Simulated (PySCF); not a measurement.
# What PBE and PBE0 cost for C4H3S2

C4H3S2 (SMILES [S-]c1cccs1) has 9 atoms, and is taken here with a charge of −1 and with spin multiplicity 1. An NMR calculation at the PBE0/pcSseg-1 level (131 basis functions) needed 22 s in PySCF, on 1 thread of an Arm Neoverse N1. Every run below took under five minutes.

Neighbour distances: C–S 1.68 to 1.79 Å, C–C 1.36 to 1.40 Å, C–H 1.07 to 1.08 Å. NMR calculations, run with PySCF 2.14.0 (with in-house routines). Settings: density fitting. Each run used 1 thread of an Arm Neoverse N1.

| Method | Basis | Mean C shielding (ppm) | Mean H shielding (ppm) | HOMO–LUMO gap (eV) | Wall time | Notes |
| --- | --- | --- | --- | --- | --- | --- |
| PBE | ANO-RCC-VDZP (107 functions) | 57.8 | 25.81 | 2.56 | 74 s | also field gradients, a triplet excitation and fields on a grid |
| B97-2 | pcSseg-1 (131 functions) | 52.4 | 26.19 | 4.28 | 13 s |  |
| PBE0 | pcSseg-1 (131 functions) | 50.0 | 26.04 | 4.53 | 22 s | also field gradients, a triplet excitation and fields on a grid |

No ratio to PBE/ANO-RCC-VDZP is drawn for B97-2/pcSseg-1 or PBE0/pcSseg-1, since the runs differ in settings.

Each time is the wall time of a single run on a host shared with other jobs, which makes it rough. Results belong to these settings; their convergence is not shown here.
